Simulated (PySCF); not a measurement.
# Timings for C6H4F3N: KT3, HSE06 and more

C6H4F3N (SMILES CC(=C=CC(F)(F)F)C#N) has 14 atoms, and is taken here as neutral and with spin multiplicity 1. An NMR calculation at the HSE06/pcSseg-1 level (190 basis functions) needed 85 s in PySCF, on 1 thread of an AMD EPYC 7571. Every run below took under five minutes.

Neighbour distances: C–F 1.34 to 1.35 Å, C–N 1.14 Å, C–C 1.30 to 1.50 Å, C–H 1.08 to 1.09 Å. NMR calculations with field gradients, run with PySCF 2.14.0 (with in-house routines). Settings: density fitting.

| Method | Basis | Mean C shielding (ppm) | Mean H shielding (ppm) | HOMO–LUMO gap (eV) | Wall time | Hardware |
| --- | --- | --- | --- | --- | --- | --- |
| KT3 | STO-3G (54 functions) | 147.2 | 30.40 | 5.02 | 10 s | 1 thread, Intel Xeon Platinum 8488C (Sapphire Rapids) |
| HSE06 | pcSseg-1 (190 functions) | 71.9 | 28.65 | 5.98 | 85 s | 1 thread, AMD EPYC 7571 |
| PBE0 | pcSseg-1 (190 functions) | 72.8 | 28.65 | 6.76 | 66 s | 1 thread, AMD EPYC 7571 |

No ratio to KT3/STO-3G is drawn for HSE06/pcSseg-1 or PBE0/pcSseg-1, since the runs differ in hardware and settings.

Times are wall-clock times, each measured once on a shared host, where other jobs can slow it. Results belong to these settings; their convergence is not shown here.
